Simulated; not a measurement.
# C3H3ClO2Zn: results and run times by method

C3H3ClO2Zn (SMILES [Cl][Zn-]1[O]C=CC=[O+]1) has 10 atoms, and is taken here as neutral and with spin multiplicity 3, which need not be its ground state. A run at the CCSD(T)/def2-SVP level (134 basis functions) took 4.9 min, on 2 threads of an Arm Neoverse V2. Every run below took under ten minutes.

Neighbour distances include: Zn–Cl 2.12 Å, Zn–O 1.94 Å, C–O 1.29 Å, C–C 1.43 Å. Single points, computed with an electronic-structure code. Settings: unrestricted. Each run used 2 threads of an Arm Neoverse V2.

| Method | Basis | Energy (hartree) | Correlation energy (hartree) | Wall time | Notes |
| --- | --- | --- | --- | --- | --- |
| MP2 | def2-TZVPP (303 functions) | −2504.41293 | −1.90890 | 42 s | 15 frozen orbitals |
| CCSD(T) | def2-SVP (134 functions) | −2503.05890 | −1.26937 | 4.9 min | 15 frozen orbitals |

No cost ratio is given, since the runs differ in settings.

Another geometry was used too. Neighbour distances include: Zn–Cl 2.12 Å, Zn–O 1.94 Å, C–O 1.26 Å, C–C 1.40 Å. Single point, run with an electronic-structure code. Settings: def2-SVPD (191 functions); unrestricted. PBE0 took 19 s on 2 threads of an Arm Neoverse V2. Result: energy −2504.89350 hartree.

The CCSD(T)/def2-SVP run was launched with `dft run input.yaml --threads 2 --pin off --max-ram 6090MiB --events-out events.jsonl --progress --plain --runs-dir runs`.

Each time is the wall time of a single run on a host shared with other jobs, which makes it rough. The program was a development build of December 2026, and later builds may differ in speed. Unless noted, its times include a search for a lower state from other starts. The results hold for the settings shown, and need not be converged.
